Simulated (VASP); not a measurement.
# The cost of calculations on ScAl2

The system is a crystal of composition ScAl2. A relaxation of cell and atoms at the r²SCAN level (6 atoms, 4×4×4 k mesh) needed 2.7 min in VASP, with 1 MPI rank on an Intel Xeon 6975P-C (Granite Rapids). Every run below took under ten minutes.

Starting cell: 6 atoms, space group Fd-3m, edges of 5.342 Å, angles of 60°, 17.97 Å³ per atom. Relaxations of cell and atoms, run with VASP 6.6.1. Settings: plane waves to 600 eV with PAW (Al, Sc_sv); no spin polarisation.

| Method | k mesh | Relaxed volume (Å³/atom) | Gap (eV) | Wall time | Hardware |
| --- | --- | --- | --- | --- | --- |
| PBE | 10×10×10 | 18.21 | none | 7.7 min | 1 MPI rank, AMD EPYC 9R45 (Zen 5) |
| r²SCAN | 4×4×4 | 18.00 | none | 2.7 min | 1 MPI rank, Intel Xeon 6975P-C (Granite Rapids) |

No cost ratio is given, since the runs differ in hardware and settings. The time of r²SCAN includes a first step with PBE, which took 16 s.

Each step of the r²SCAN run was launched with `mpirun -np 1 vasp_std > vasp.out`.

Times are wall-clock times, each measured once on a shared host, where other jobs can slow it. Results belong to these settings; their convergence is not shown here.
